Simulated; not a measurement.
What PBE and PBE0 cost for KLiCl

KLiCl has 3 atoms, and is taken here with a charge of +1 and with spin multiplicity 1. A run at the PBE0-D4/def2-TZVPD level (99 basis functions) needed 3.0 s, on 1 thread of an Arm Neoverse V2. Every run below took under ten seconds.

Neighbour distances: K–Cl 2.79 Å, Li–Cl 1.88 Å. Single points with forces, computed with an electronic-structure code.

Method   Basis                      Energy (hartree)  Wall time  Hardware
PBE-D4   def2-SVPD (66 functions)   −1066.93157       1.4 s      1 thread, Intel Xeon Platinum 8375C (Ice Lake)
PBE0-D4  def2-TZVPD (99 functions)  −1067.25796       3.0 s      1 thread, Arm Neoverse V2

No ratio is drawn from the two times, since the runs differ in hardware and settings.

The PBE0-D4/def2-TZVPD run was launched with:
    dft run input.yaml --threads 1 --pin off --max-ram 2560MiB --backend cpu --events-out ev --progress --plain --runs-dir out

Times are wall-clock times, each measured once on a host shared with other jobs, which makes it rough. The program was a development build of December 2026, and later builds may differ in speed. Unless noted, its times include a search for a lower state from other starts. The results hold for the settings shown, and need not be converged.
